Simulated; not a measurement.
# What revPBE and CCSD(T) cost for WHOClF4

WHOClF4 (SMILES [OH][W]([F])([F])([F])([F])[Cl]) has 8 atoms, and is taken here as neutral and with spin multiplicity 3, which need not be its ground state. A run at the CCSD(T)/def2-SVP level (125 basis functions) finished in 91 s, on 2 threads of an AMD EPYC 9R45 (Zen 5). Every run below took under five minutes.

Neighbour distances: W–Cl 2.66 Å, W–F 1.85 to 1.91 Å, W–O 1.82 Å, O–H 0.96 Å. Single points, computed with an electronic-structure code. Settings: unrestricted; core potential. Each one ran with 2 threads of an AMD EPYC 9R45 (Zen 5).
- MP2 (def2-TZVPP, 267 functions; 10 frozen orbitals): 32 s; energy −1001.35019 hartree, correlation energy −1.86450 hartree
- CCSD(T) (def2-SVP, 125 functions; 10 frozen orbitals): 91 s; energy −1000.10447 hartree, correlation energy −1.41277 hartree

No cost ratio is given, since the runs differ in settings.

Another geometry was used too. Neighbour distances: W–Cl 2.27 Å, W–F 1.85 to 1.86 Å, W–O 1.84 Å, O–H 0.96 Å. Single points with forces, run with an electronic-structure code. Settings: core potential. Each one ran with 4 threads of an Arm Neoverse V1.
- revPBE-D3(BJ) (def2-TZVPD, 298 functions; restricted open-shell): 2.3 min; energy −1002.70971 hartree, dipole 3.40 D
- BHLYP (def2-mTZVPP, 188 functions; unrestricted): 57 s; energy −1002.45854 hartree, dipole 5.85 D

No cost ratio is given, since the runs differ in settings.

The CCSD(T)/def2-SVP run was launched with `dft run input.yaml --threads 2 --pin off --max-ram 5220MiB --events-out events.jsonl --progress --plain --runs-dir runs`.

Times are wall-clock times, each measured once on a host shared with other jobs, which makes it rough. The times of the program are those of a development build of December 2026. Unless noted, its times include a search for a lower state from other starts. The results hold for the settings shown, and need not be converged.
